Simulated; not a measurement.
# The cost of calculations on SnHO2Cl

SnHO2Cl has 5 atoms, and is taken here as neutral and with spin multiplicity 1. A run at the CCSD(T)/def2-SVP level (77 basis functions) finished in 6.9 s, on 1 thread of an Arm Neoverse V2. Every run below took under a minute.

Neighbour distances: Sn–Cl 2.34 Å, Sn–O 1.85 to 1.98 Å, O–H 0.97 Å. Single points, computed with an electronic-structure code. Settings: def2-SVP (77 functions); core potential. Hardware for each run: 1 thread of an Arm Neoverse V2.

| Method | Energy (hartree) | Correlation energy (hartree) | Wall time | Notes |
| --- | --- | --- | --- | --- |
| BLYP | −825.21114 | – | 1.6 s |  |
| SVWN5 | −822.40244 | – | 0.78 s |  |
| r²SCAN | −825.25710 | – | 4.2 s |  |
| HF | −822.85113 | – | 0.85 s |  |
| B3LYP | −825.35578 | – | 2.2 s |  |
| PBE0-D4 | −824.96963 | – | 2.2 s |  |
| ωB97M-V | −825.15735 | – | 11 s |  |
| B2PLYP | −824.73268 | – | 4.5 s | 11 frozen orbitals |
| MP2 | −823.48312 | −0.63198 | 1.2 s | 11 frozen orbitals |
| RPA@PBE | −823.75051 | −0.96626 | 3.9 s | 11 frozen orbitals |
| CCSD(T) | −823.51639 | −0.66525 | 6.9 s | 11 frozen orbitals |

On like hardware and at like settings, ωB97M-V took about 7.2 times as long as BLYP, MP2 about 0.79 times and RPA@PBE about 2.5 times. A ratio under one can come from fewer iterations or a quieter host. No ratio to BLYP is drawn for B2PLYP or CCSD(T), since the runs differ in settings. MP2 gives 95 % of the correlation energy of CCSD(T).

The CCSD(T) run was launched with `dft run run.yaml --threads 1 --pin off --max-ram 3480MiB --events-out events.jsonl --progress --plain --runs-dir runs`.

Times are wall-clock times, each measured once on a shared host, where other jobs can slow it. The times of the program are those of a development build of December 2026. Unless noted, its times include a search for a lower state from other starts. The results hold for the settings shown, and need not be converged.
